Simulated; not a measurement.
Timings for Li31F33: PBEsol and HSE06

The system is a supercell of composition Li31F33 with a charge of −1 per cell. A run at the HSE06 level (64 atoms, 1×1×1 shifted k mesh) took 3.8 min, on 7 threads of an Arm Neoverse V2.

Starting cell: 64 atoms, edges of 8.015 Å, angles of 90°, 8.05 Å³ per atom. Relaxation of the atoms, computed with an electronic-structure code. Further output: populations. Settings: plane waves to 420 eV with PAW; a 1×1×1 shifted k mesh; spin-polarised; symmetry off. PBEsol took 2.3 min on 7 threads of an Arm Neoverse V2. Result: gap 1.37 eV, net moment 1.00 μB.

Cell: 64 atoms, edges of 8.015 Å, angles of 90°, 8.05 Å³ per atom. Its atoms' positions may differ from those above. Single point with forces, populations and analysis of states, run with an electronic-structure code. Settings: plane waves to 420 eV with PAW; a 1×1×1 shifted k mesh; spin-polarised; symmetry off. HSE06 took 3.8 min on 7 threads of an Arm Neoverse V2. Result: gap 4.04 eV, largest force 0.347 eV/Å, net moment 1.00 μB.

The HSE06 run was launched with:
    dft run in.yaml --threads 7 --pin off --max-ram 13300MiB --runs-dir r --events-out ev --progress --plain

Each time is the wall time of a single run on a shared host, where other jobs can slow it. The times of the program are those of a development build of December 2026. With spin, its times can include a search for a lower state. Gaps lie between the cell's highest filled and lowest empty level on the k mesh. The 1×1×1 mesh is coarse, and a denser one would cost more. The results hold for the settings shown, and need not be converged.
